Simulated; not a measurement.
# The cost of calculations on Y6O5F8

The system is a crystal of composition Y6O5F8. A run at the r²SCAN level (19 atoms, 4×4×4 k mesh) needed 3.6 min, on 1 thread of an Arm Neoverse V1. Every run below took under five minutes.

Cell: 19 atoms, space group C2, edges of 9.182, 9.182 and 5.525 Å, angles of 90°, 90° and 145°, 14.05 Å³ per atom. Single points with forces, stress and populations, computed with an electronic-structure code. Settings: a 4×4×4 k mesh; no spin polarisation.

| Method | Basis | Gap (eV) | Pressure (GPa) | Largest force (eV/Å) | Wall time | Hardware | Notes |
| --- | --- | --- | --- | --- | --- | --- | --- |
| PBE | PAW, 420 eV | 4.95 | −1.6 | 0.110 | 17 s | 4 threads, Arm Neoverse V2 |  |
| r²SCAN | PAW, 500 eV | 5.43 | −4.4 | 0.102 | 3.6 min | 1 thread, Arm Neoverse V1 | also fields on a grid and field gradients |

No ratio is drawn from the two times, since the runs differ in hardware and settings.

The r²SCAN run was launched with `dft run input.yaml --threads 1 --pin off --max-ram 2560MiB --backend cpu --events-out ev --progress --plain --runs-dir out`.

Times are wall-clock times, each measured once on a shared host, where other jobs can slow it. The program was a development build of December 2026, and later builds may differ in speed. Gaps are read on the k mesh, which can miss the band edges. The results hold for the settings shown, and need not be converged.
